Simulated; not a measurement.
# The cost of calculations on C2H4ClSi

C2H4ClSi (SMILES [CH-]=C[SiH2]Cl) has 8 atoms, and is taken here with a charge of −1 and with spin multiplicity 1. A run at the r²SCAN-D4/def2-SVPD level (123 basis functions) finished in 2.1 s, on 2 threads of an Arm Neoverse V2. Every run below took under ten seconds.

Neighbour distances include: Si–Cl 2.14 Å, Si–C 1.86 Å, C–C 1.36 Å, Si–H 1.48 Å. Single points, computed with an electronic-structure code. Each one ran with 2 threads of an Arm Neoverse V2.

| Method | Basis | Energy (hartree) | Wall time | Notes |
| --- | --- | --- | --- | --- |
| r²SCAN-D4 | def2-SVPD (123 functions) | −827.91519 | 2.1 s | no search from other starts |
| HF | STO-3G (32 functions) | −817.11975 | 0.10 s |  |

No ratio is drawn from the two times, since the runs differ in settings.

The r²SCAN-D4/def2-SVPD run was launched with `dft run input.yaml --threads 2 --pin off --max-ram 4350MiB --events-out events.jsonl --progress --plain --runs-dir runs`.

Each time is the wall time of a single run on a host shared with other jobs, which makes it rough. The times of the program are those of a development build of December 2026. Unless noted, its times include a search for a lower state from other starts. The results hold for the settings shown, and need not be converged.
